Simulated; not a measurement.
C2H5Cl3NNb: results and run times by method

C2H5Cl3NNb has 12 atoms, and is taken here as neutral and with spin multiplicity 1. A run at the CCSD(T)/def2-SVP level (152 basis functions) needed 40 s, on 4 threads of an Arm Neoverse V2, building on an earlier run.

Neighbour distances include: Nb–Cl 2.31 Å, Nb–N 1.73 Å, C–N 1.43 Å, C–C 1.53 Å. Single points, computed with an electronic-structure code. Settings: no search from other starts. Each run used 4 threads of an Arm Neoverse V2.

Method     Basis                      Energy (hartree)  Correlation energy (hartree)  HOMO–LUMO gap (eV)  Dipole (D)  Wall time  Notes
PBE-D4     def2-TZVP (274 functions)  −1571.20817       –                             3.48                –           3.6 s      core potential; started from an earlier run
revPBE-D4  def2-TZVP (274 functions)  −1571.69776       –                             3.52                –           3.1 s      core potential; started from an earlier run
r²SCAN-D4  def2-TZVP (274 functions)  −1571.77308       –                             3.81                –           7.0 s      core potential; started from an earlier run
HF         STO-3G (74 functions)      −5211.57008       –                             12.77               –           0.45 s
PBE0-D4    def2-TZVP (274 functions)  −1571.28076       –                             5.52                2.93        8.0 s      core potential; started from an earlier run; also forces
ωB97M-V    def2-TZVP (274 functions)  −1571.66773       –                             9.76                –           16 s       core potential; started from an earlier run
MP2        def2-TZVP (274 functions)  −1569.80616       −1.53080                      –                   –           6.0 s      18 frozen orbitals; core potential; started from an earlier run
RPA@PBE    def2-TZVP (274 functions)  −1570.52214       −2.34673                      –                   –           8.5 s      18 frozen orbitals; core potential; started from an earlier run
CCSD(T)    def2-SVP (152 functions)   −1568.91978       −1.27571                      –                   –           40 s       18 frozen orbitals; core potential; started from an earlier run

No ratio to PBE-D4/def2-TZVP is drawn for the higher levels, because of different settings or a start from an earlier run.

The CCSD(T)/def2-SVP run was launched with:
    dft run in.yaml --threads 4 --pin off --events-out ev --progress --plain --max-ram 8704MiB

Times are wall-clock times, each measured once on a host shared with other jobs, which makes it rough. The program was a development build of December 2026, and later builds may differ in speed. The results hold for the settings shown, and need not be converged.
